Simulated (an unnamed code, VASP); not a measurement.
# Timings for Pt3Hg: LDA, r²SCAN and more

The system is a crystal of composition Pt3Hg. A run at the r²SCAN level (4 atoms, 10×10×10 k mesh) finished in 1.9 min in VASP, with 1 MPI rank on an Intel Xeon 6975P-C (Granite Rapids).

Cell: 4 atoms, space group Pm-3m, edges of 4.073 Å, angles of 90°, 16.89 Å³ per atom. Single points, computed with VASP 6.6.1. Settings: no spin polarisation.
- LDA (plane waves to 520 eV with PAW (Hg, Pt); 8×8×8 mesh): 18 s with 1 MPI rank on an Intel Xeon 6975P-C (Granite Rapids); no gap, pressure −13.7 GPa
- PBEsol (plane waves to 500 eV with PAW (Hg, Pt); 9×9×9 mesh): 32 s with 1 MPI rank on an Intel Xeon; no gap, pressure −9.7 GPa
- r²SCAN (plane waves to 520 eV with PAW (Hg, Pt); 10×10×10 mesh): 1.9 min with 1 MPI rank on an Intel Xeon 6975P-C (Granite Rapids); no gap, pressure −5.1 GPa

No ratio to LDA is drawn for r²SCAN, since the runs differ in settings. The time of r²SCAN includes a first step with PBE, which took 26 s.

Starting cell: 4 atoms, space group Pm-3m, edges of 3.945 Å, angles of 90°, 15.34 Å³ per atom. Relaxation of cell and atoms, computed with the unnamed code. Settings: plane waves to 500 eV with PAW; a 6×6×6 k mesh; no spin polarisation; r²SCAN. Result: relaxed volume 16.35 Å³/atom, no gap.

Each step of the r²SCAN (VASP) run was launched with `mpirun -np 1 vasp_std > vasp.out`.

Times are wall-clock times, each measured once on a host shared with other jobs, which makes it rough. The results hold for the settings shown, and need not be converged.
